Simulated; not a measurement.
# CHClO at 6 levels of theory: results, times and hardware

CHClO (SMILES Cl.[C-]#[O+]) has 4 atoms, and is taken here as neutral and with spin multiplicity 1. A geometry optimisation at the MP2/def2-TZVPP level (118 basis functions) finished in 13 s, on 2 threads of an Arm Neoverse V2. Every run below took under five minutes.

Neighbour distances at the start: C–O 1.12 Å, Cl–H 1.29 Å. No bond of normal length joins HCl and CO, which come within 2.26 Å. Geometry optimisations, computed with an electronic-structure code.
- PBE-D4 (def2-TZVPP, 118 functions): 10 s on 2 threads of an Arm Neoverse N1; energy −573.86722 hartree, dipole 2.11 D
- r²SCAN-D4 (def2-TZVPP, 118 functions): 13 s on 2 threads of an Arm Neoverse N1; energy −574.08794 hartree, dipole 2.00 D
- B3LYP-D4 (def2-TZVPP, 118 functions): 12 s on 2 threads of an Arm Neoverse N1; energy −574.20346 hartree, dipole 1.86 D
- B2PLYP (def2-TZVPP, 118 functions; 7 frozen orbitals): 32 s on 2 threads of an Arm Neoverse N1; energy −573.97932 hartree
- MP2 (def2-TZVPP, 118 functions; 7 frozen orbitals): 13 s on 2 threads of an Arm Neoverse V2; energy −573.44527 hartree, correlation energy −0.56143 hartree
- CCSD(T) (cc-pV(T+d)Z; 7 frozen orbitals): 3.2 min on 4 threads of an Intel Xeon at 2.5 GHz (Skylake/Cascade Lake); energy −573.49851 hartree, correlation energy −0.61045 hartree

No ratio to PBE-D4/def2-TZVPP is drawn for the higher levels, because of different hardware or settings or possibly different numbers of steps.

The MP2/def2-TZVPP run was launched with `dft run input.yaml --threads 2 --pin off --max-ram 5120MiB --backend cpu --events-out ev --progress --plain --runs-dir out`.

Each time is the wall time of a single run on a host shared with other jobs, which makes it rough. The times of the program are those of a development build of December 2026. Unless noted, its times include a search for a lower state from other starts. Results belong to these settings; their convergence is not shown here.
